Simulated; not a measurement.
# The cost of calculations on C3HSi

C3HSi (SMILES [Si]=C1[C+]=C1) has 5 atoms, and is taken here with a charge of +1 and with spin multiplicity 1. A run at the r²SCAN-D4/def2-SVP level (65 basis functions) needed 1.4 s, on 1 thread of an Arm Neoverse V1.

Neighbour distances: Si–C 1.85 Å, C–C 1.37 to 1.44 Å, C–H 1.07 Å. Single points, computed with an electronic-structure code. Each run used 1 thread of an Arm Neoverse V1.
- r²SCAN-D4 (def2-SVP, 65 functions; no search from other starts): 1.4 s; energy −403.61102 hartree
- HF (STO-3G, 25 functions): 0.12 s; energy −397.98068 hartree

No cost ratio is given, since the runs differ in settings.

The r²SCAN-D4/def2-SVP run was launched with `dft run input.yaml --threads 1 --pin off --max-ram 2610MiB --events-out events.jsonl --progress --plain --runs-dir runs`.

Times are wall-clock times, each measured once on a shared host, where other jobs can slow it. The program was a development build of December 2026, and later builds may differ in speed. Unless noted, its times include a search for a lower state from other starts. Results belong to these settings; their convergence is not shown here.
